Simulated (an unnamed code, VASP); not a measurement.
# C18: results and run times by method

The system is a supercell of composition C18. A run at the HSE06 level (18 atoms, 9×9×1 k mesh) finished in 30 s in the unnamed code, on one NVIDIA H100 GPU and 2 threads of an AMD EPYC 7R13 (Zen 3).

Cell: 18 atoms, edges of 2.526, 2.526 and 18.559 Å, angles of 90°, 90° and 120°, 5.70 Å³ per atom. Single points, computed with the unnamed code. Settings: plane waves to 420 eV with PAW (an earlier set); no spin polarisation. Each run used one NVIDIA H100 GPU and 2 threads of an AMD EPYC 7R13 (Zen 3).
- PBE (12×12×2 mesh; also forces): 4.6 s; gap 4.15 eV
- HSE06 (9×9×1 mesh): 30 s; gap 5.31 eV

No ratio is drawn from the two times, since the runs differ in settings.

Another structure of this composition: 18 atoms, edges of 2.516, 2.516 and 18.487 Å, angles of 90°, 90° and 120°, 5.63 Å³ per atom. Single point with forces and stress, run with VASP 6.6.1. Settings: plane waves to 580 eV with PAW (C); a 15×15×2 k mesh; no spin polarisation; r²SCAN+rVV10. Result: gap 4.33 eV, pressure 0.5 GPa.

r²SCAN+rVV10 includes a first step with PBE.

Each step of the r²SCAN+rVV10 run was launched with `mpirun -np 1 vasp_std > vasp.out`.

Each time is the wall time of a single run on a host shared with other jobs, which makes it rough. Other jobs may have used the GPU too. The unnamed code was a development build of December 2026, and later builds may differ in speed. Gaps lie between the cell's highest filled and lowest empty level on the k mesh. Results belong to these settings; their convergence is not shown here.
